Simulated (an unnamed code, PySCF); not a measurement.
# C2H5AlCl2 at 3 levels of theory: results, times and hardware

C2H5AlCl2 (SMILES C[CH2][Al]([Cl])[Cl+]) has 10 atoms, and is taken here with a charge of +1 and with spin multiplicity 2. A run at the B3LYP-D3(BJ)/ma-def2-SVP level (127 basis functions) took 8.0 s in PySCF, on 1 thread of an Arm Neoverse V2.

Neighbour distances: Al–Cl 2.04 Å, Al–C 2.18 Å, C–C 1.47 Å, C–H 1.10 to 1.12 Å. Single points, run with PySCF 2.14.0 (with in-house routines). Settings: ma-def2-SVP (127 functions); unrestricted; density fitting. Hardware for each run: 1 thread of an Arm Neoverse V2.

| Method | Energy (hartree) | Wall time | Notes |
| --- | --- | --- | --- |
| B3LYP-D3(BJ) | −1241.60333 | 8.0 s | continuum solvent, acetonitrile |
| M06 | −1241.33068 | 20 s |  |

No cost ratio is given, since the runs differ in settings.

Another geometry was used too. Neighbour distances: Al–Cl 2.09 Å, Al–C 1.94 Å, C–C 1.53 Å, C–H 1.09 to 1.10 Å. Single point, run with the unnamed code. Settings: def2-TZVPP (258 functions); restricted open-shell. BLYP-D3(BJ) result: energy −1241.87534 hartree.

Each time is the wall time of a single run on a host shared with other jobs, which makes it rough. The unnamed code was a development build of December 2026. Results belong to these settings; their convergence is not shown here.
